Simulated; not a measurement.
# What revPBE and B3LYP cost for CH7FN2OSi

CH7FN2OSi (SMILES NC(O)(F)N[SiH3]) has 13 atoms, and is taken here as neutral and with spin multiplicity 1. A geometry optimisation at the B3LYP-D4/def2-SVP level (123 basis functions) took 73 s, on 2 threads of an Arm Neoverse V2.

Neighbour distances at the start include: Si–N 1.71 Å, C–F 1.27 Å, C–O 1.36 Å, C–N 1.41 to 1.44 Å. Geometry optimisations, run with an electronic-structure code.
- revPBE-D4 (STO-3G, 41 functions): 60 s on 1 thread of an Arm Neoverse V2; energy −608.48157 hartree, dipole 2.42 D
- B3LYP-D4 (def2-SVP, 123 functions): 73 s on 2 threads of an Arm Neoverse V2; energy −616.10497 hartree, dipole 2.62 D

No ratio is drawn from the two times, since the runs differ in hardware and settings.

The B3LYP-D4/def2-SVP run was launched with `dft run input.yaml --threads 2 --pin off --max-ram 3072MiB --backend cpu --events-out ev --progress --plain --runs-dir out`.

Times are wall-clock times, each measured once on a shared host, where other jobs can slow it. The program was a development build of December 2026, and later builds may differ in speed. Unless noted, its times include a search for a lower state from other starts. The results hold for the settings shown, and need not be converged.
